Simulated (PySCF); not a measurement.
# C6H15N: results and run times by method

C6H15N (SMILES CC(C)CCCN) has 22 atoms, and is taken here as neutral and with spin multiplicity 1. An NMR calculation at the PBE0/pcseg-1 level (173 basis functions) needed 23 s in PySCF, on 1 thread of an Arm Neoverse V1.

Neighbour distances: C–N 1.45 Å, C–C 1.53 Å, N–H 1.01 to 1.02 Å, C–H 1.09 to 1.10 Å. NMR calculations, computed with PySCF 2.14.0 (with in-house routines). Settings: density fitting. Each one ran with 1 thread of an Arm Neoverse V1.
- OLYP (pcSseg-1, 194 functions; also field gradients): 48 s; mean C shielding 147.3 ppm, mean H shielding 30.37 ppm, HOMO–LUMO gap 5.58 eV
- PBE0 (pcseg-1, 173 functions): 23 s; mean C shielding 160.3 ppm, mean H shielding 30.55 ppm, HOMO–LUMO gap 8.13 eV

No cost ratio is given, since the runs differ in settings.

Each time is the wall time of a single run on a host shared with other jobs, which makes it rough. Results belong to these settings; their convergence is not shown here.
